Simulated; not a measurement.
# SnH2OCl: results and run times by method

SnH2OCl (SMILES [OH2+][Sn][Cl]) has 5 atoms, and is taken here with a charge of +1 and with spin multiplicity 3, which need not be its ground state. A run at the PBE0/def2-TZVPD level (160 basis functions) needed 17 s, on 1 thread of an Intel Xeon Platinum 8259CL (Cascade Lake). Every run below took under a minute.

Neighbour distances: Sn–Cl 2.34 Å, Sn–O 2.28 Å, O–H 0.97 to 0.98 Å. Single point, run with an electronic-structure code. Settings: def2-TZVPD (160 functions); unrestricted; core potential. PBE0 took 17 s on 1 thread of an Intel Xeon Platinum 8259CL (Cascade Lake). Result: energy −750.43900 hartree.

Another geometry was used too. Neighbour distances: Sn–Cl 2.30 Å, Sn–O 2.48 Å, O–H 0.97 Å. Single point, computed with an electronic-structure code. Settings: def2-SVP (68 functions); unrestricted; no search from other starts; core potential. r²SCAN-D4 took 2.6 s on 1 thread of an Intel Xeon Platinum 8259CL (Cascade Lake). Result: energy −750.41505 hartree.

The PBE0/def2-TZVPD run was launched with `dft run input.yaml --threads 1 --pin off --max-ram 2610MiB --events-out events.jsonl --progress --plain --runs-dir runs`.

Each time is the wall time of a single run on a host shared with other jobs, which makes it rough. The program was a development build of December 2026, and later builds may differ in speed. Unless noted, its times include a search for a lower state from other starts. Results belong to these settings; their convergence is not shown here.
